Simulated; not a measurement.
# The cost of calculations on C11H8O

C11H8O (SMILES O=Cc1ccc2ccccc2c1) has 20 atoms, and is taken here as neutral and with spin multiplicity 1. A geometry optimisation at the PBE0-D4/def2-TZVP level (420 basis functions) finished in 2.3 min, on 8 threads of an Arm Neoverse N1. Every run below took under five minutes.

Neighbour distances at the start: C–O 1.22 Å, C–C 1.38 to 1.48 Å, C–H 1.10 to 1.13 Å. Geometry optimisation, run with an electronic-structure code. Settings: def2-TZVP (420 functions). PBE0-D4 took 2.3 min on 8 threads of an Arm Neoverse N1. Result: energy −498.83130 hartree, dipole 3.96 D.

Neighbour distances at the start: C–O 1.21 Å, C–C 1.36 to 1.47 Å, C–H 1.08 to 1.11 Å. Geometry optimisation, computed with an electronic-structure code. Settings: def2-SVP (208 functions). PBE-D4 took 19 s on 8 threads of an Arm Neoverse N1. Result: energy −498.26963 hartree, dipole 3.67 D.

The PBE0-D4/def2-TZVP run was launched with `dft run input.yaml --threads 8 --pin off --max-ram 22528MiB --backend cpu --events-out ev --progress --plain --runs-dir out`.

Each time is the wall time of a single run on a host shared with other jobs, which makes it rough. The times of the program are those of a development build of December 2026. Unless noted, its times include a search for a lower state from other starts. Results belong to these settings; their convergence is not shown here.
